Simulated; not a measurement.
The cost of calculations on TaGeAs

The system is a crystal of composition TaGeAs. A relaxation of cell and atoms at the r²SCAN level (6 atoms, 10×10×6 k mesh) needed 4.5 min, on 1 thread of an Arm Neoverse V1. Every run below took under five minutes.

Starting cell: 6 atoms, space group P4/nmm, edges of 3.589, 3.589 and 7.881 Å, angles of 90°, 16.92 Å³ per atom. Relaxation of cell and atoms, run with an electronic-structure code. Settings: plane waves to 500 eV with PAW; a 10×10×6 k mesh; no spin polarisation. r²SCAN took 4.5 min on 1 thread of an Arm Neoverse V1. Result: relaxed volume 16.92 Å³/atom, no gap.

Starting cell: 6 atoms, space group P4/nmm, edges of 3.530, 3.530 and 7.961 Å, angles of 90°, 16.54 Å³ per atom. Relaxation of cell and atoms, run with an electronic-structure code. Settings: plane waves to 420 eV with PAW; a 6×6×4 k mesh; no spin polarisation. PBEsol took 1.7 min on 1 thread of an Arm Neoverse N1. Result: relaxed volume 16.61 Å³/atom, no gap.

The r²SCAN run was launched with:
    dft run input.yaml --threads 1 --pin off --max-ram 2560MiB --backend cpu --events-out ev --progress --plain --runs-dir out

Times are wall-clock times, each measured once on a host shared with other jobs, which makes it rough. The times of the program are those of a development build of December 2026. The results hold for the settings shown, and need not be converged.
